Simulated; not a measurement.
# Timings for Si2HCl: r²SCAN, CCSD(T) and more

Si2HCl (SMILES [Si]=[SiH]Cl) has 4 atoms, and is taken here as neutral and with spin multiplicity 3, which need not be its ground state. A run at the CCSD(T)/def2-TZVPP level (140 basis functions) finished in 40 s, on 1 thread of an Intel Xeon Platinum 8375C (Ice Lake). Every run below took under a minute.

Neighbour distances: Si–Cl 2.08 Å, Si–Si 2.27 Å, Si–H 1.50 Å. Single points, run with an electronic-structure code. Settings: unrestricted. Each one ran with 1 thread of an Intel Xeon Platinum 8375C (Ice Lake).

| Method | Basis | Energy (hartree) | Correlation energy (hartree) | Dipole (D) | Wall time | Notes |
| --- | --- | --- | --- | --- | --- | --- |
| PBE0 | def2-TZVPD (141 functions) | −1039.36658 | – | 0.88 | 7.5 s | also forces |
| CCSD(T) | def2-TZVPP (140 functions) | −1038.36952 | −0.43179 | – | 40 s | 15 frozen orbitals |

No ratio is drawn from the two times, since the runs differ in settings.

Another geometry was used too. Neighbour distances: Si–Cl 2.14 Å, Si–Si 2.20 Å, Si–H 1.48 Å. Single point, run with an electronic-structure code. Settings: def2-SVP (59 functions); unrestricted; no search from other starts. r²SCAN-D4 took 1.8 s on 1 thread of an Intel Xeon Platinum 8375C (Ice Lake). Result: energy −1039.30928 hartree.

The CCSD(T)/def2-TZVPP run was launched with `dft run input.yaml --threads 1 --pin off --max-ram 2610MiB --events-out events.jsonl --progress --plain --runs-dir runs`.

Each time is the wall time of a single run on a shared host, where other jobs can slow it. The times of the program are those of a development build of December 2026. Unless noted, its times include a search for a lower state from other starts. Results belong to these settings; their convergence is not shown here.
